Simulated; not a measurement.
C2H7GaN2: results and run times by method

C2H7GaN2 (SMILES N=[CH][GaH][CH2]N) has 12 atoms, and is taken here as neutral and with spin multiplicity 3, which need not be its ground state. A run at the r²SCANh/def2-mTZVP level (133 basis functions) needed 11 s, on 4 threads of an Arm Neoverse V2. Every run below took under five minutes.

Neighbour distances include: Ga–C 1.99 Å, C–N 1.27 to 1.46 Å, Ga–H 1.58 Å, N–H 1.01 to 1.02 Å. Single point with forces, computed with an electronic-structure code. Settings: ANO-RCC-VTZP (261 functions); unrestricted; density fitting. B97M-V took 2.3 min on 4 threads of an Arm Neoverse V2. Result: energy −2133.34044 hartree, dipole 0.80 D.

Another geometry was used too. Neighbour distances include: Ga–C 2.01 to 2.11 Å, C–N 1.30 to 1.44 Å, Ga–H 1.47 Å, N–H 0.95 to 1.00 Å. The geometry need not be a minimum. Single point with forces, run with an electronic-structure code. Settings: def2-mTZVP (133 functions); unrestricted; scalar-relativistic. r²SCANh took 11 s on 4 threads of an Arm Neoverse V2. Result: energy −2129.66393 hartree, dipole 0.22 D.

The r²SCANh/def2-mTZVP run was launched with:
    dft run in.yaml --threads 4 --pin off --events-out ev --progress --plain --max-ram 10444MiB

Times are wall-clock times, each measured once on a shared host, where other jobs can slow it. The times of the program are those of a development build of December 2026. Unless noted, its times include a search for a lower state from other starts. The results hold for the settings shown, and need not be converged.
